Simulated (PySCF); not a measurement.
# How long does B3LYP take for PbN4H9?

PbN4H9 has 14 atoms, and is taken here with a charge of +1 and with spin multiplicity 1. A run at the B3LYP level (127 basis functions) took 10 s in PySCF, on 2 threads of an Arm Neoverse V1, building on an earlier run. Every run below took under a minute.

Neighbour distances: Pb–N 2.10 to 2.41 Å, N–H 1.02 Å. Single points with forces, computed with PySCF 2.14.0. Settings: Pb def2-SVP with ECP60, N def2-SVP, H def2-SVP (127 functions); density fitting; started from an earlier run. Each run used 2 threads of an Arm Neoverse V1.

| Method | Energy (hartree) | HOMO–LUMO gap (eV) | Wall time |
| --- | --- | --- | --- |
| TPSS | −416.83725 | 3.16 | 19 s |
| B3LYP | −416.92372 | 4.74 | 10 s |

No cost ratio is given, because of a start from an earlier run.

The B3LYP run was launched with `OMP_NUM_THREADS=2 python run.py`.

Times are wall-clock times, each measured once on a shared host, where other jobs can slow it. Results belong to these settings; their convergence is not shown here.
